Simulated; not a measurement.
# Timings for CHBInLi: HF and r²SCAN

CHBInLi has 5 atoms, and is taken here as neutral and with spin multiplicity 1. A run at the r²SCAN-D4/def2-SVP level (68 basis functions) needed 2.0 s, on 2 threads of an Arm Neoverse V1. Every run below took under ten seconds.

Neighbour distances include: In–C 2.20 Å, Li–In 3.36 Å, B–C 1.32 Å, Li–C 2.17 Å. Single points, run with an electronic-structure code. Each run used 2 threads of an Arm Neoverse V1.

| Method | Basis | Energy (hartree) | Wall time | Notes |
| --- | --- | --- | --- | --- |
| r²SCAN-D4 | def2-SVP (68 functions) | −260.94337 | 2.0 s | no search from other starts; core potential |
| HF | STO-3G (43 functions) | −5752.26731 | 0.75 s |  |

No cost ratio is given, since the runs differ in settings.

The r²SCAN-D4/def2-SVP run was launched with `dft run input.yaml --threads 2 --pin off --max-ram 4350MiB --events-out events.jsonl --progress --plain --runs-dir runs`.

Each time is the wall time of a single run on a host shared with other jobs, which makes it rough. The times of the program are those of a development build of December 2026. Unless noted, its times include a search for a lower state from other starts. The results hold for the settings shown, and need not be converged.
